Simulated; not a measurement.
# C6H7O2P: results and run times by method

C6H7O2P (SMILES COc1cpcc(O)c1) has 16 atoms, and is taken here as neutral and with spin multiplicity 1. A run at the CCSD(T)/def2-SVP level (165 basis functions) took 2.7 min, on 2 threads of an Arm Neoverse V2.

Neighbour distances include: C–P 1.73 to 1.74 Å, C–O 1.36 to 1.41 Å, C–C 1.40 to 1.41 Å, O–H 0.97 Å. Single points, run with an electronic-structure code. Hardware for each run: 2 threads of an Arm Neoverse V2.
- MP2 (def2-TZVPP, 388 functions; 13 frozen orbitals): 38 s; energy −723.45102 hartree, correlation energy −1.57598 hartree
- CCSD(T) (def2-SVP, 165 functions; 13 frozen orbitals): 2.7 min; energy −722.69528 hartree, correlation energy −1.37630 hartree

No ratio is drawn from the two times, since the runs differ in settings.

Another geometry was used too. Neighbour distances include: C–P 1.72 to 1.73 Å, C–O 1.36 to 1.41 Å, C–C 1.38 to 1.39 Å, O–H 0.97 Å. Single point, run with an electronic-structure code. Settings: def2-SVP (165 functions); no search from other starts. r²SCAN-D4 took 5.7 s on 2 threads of an Arm Neoverse V2. Result: energy −724.00755 hartree, HOMO–LUMO gap 3.83 eV.

The CCSD(T)/def2-SVP run was launched with `dft run input.yaml --threads 2 --pin off --max-ram 5220MiB --events-out events.jsonl --progress --plain --runs-dir runs`.

Times are wall-clock times, each measured once on a shared host, where other jobs can slow it. The times of the program are those of a development build of December 2026. Unless noted, its times include a search for a lower state from other starts. Results belong to these settings; their convergence is not shown here.
